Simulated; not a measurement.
# The cost of calculations on NaMg14YO16

The system is a periodic cell of composition NaMg14YO16. A run at the r²SCAN level (32 atoms, 3×3×6 k mesh) took 2.4 min, on 1 thread of an Arm Neoverse V1. Every run below took under five minutes.

Cell: 32 atoms, space group P4/mmm, edges of 8.670, 8.670 and 4.356 Å, angles of 90°, 10.23 Å³ per atom. Single points with forces, stress, populations, fields on a grid and field gradients, run with an electronic-structure code. Settings: a 3×3×6 k mesh; no spin polarisation. Hardware for each run: 1 thread of an Arm Neoverse V1.

| Method | Basis | Gap (eV) | Pressure (GPa) | Largest force (eV/Å) | Wall time |
| --- | --- | --- | --- | --- | --- |
| PBE | PAW, 420 eV | 3.65 | −0.7 | 0.132 | 80 s |
| r²SCAN | PAW, 500 eV | 4.46 | −5.5 | 0.099 | 2.4 min |

No cost ratio is given, since the runs differ in settings.

The r²SCAN run was launched with `dft run input.yaml --threads 1 --pin off --max-ram 2560MiB --backend cpu --events-out ev --progress --plain --runs-dir out`.

Times are wall-clock times, each measured once on a shared host, where other jobs can slow it. The times of the program are those of a development build of December 2026. Gaps are read on the k mesh, which can miss the band edges. The results hold for the settings shown, and need not be converged.
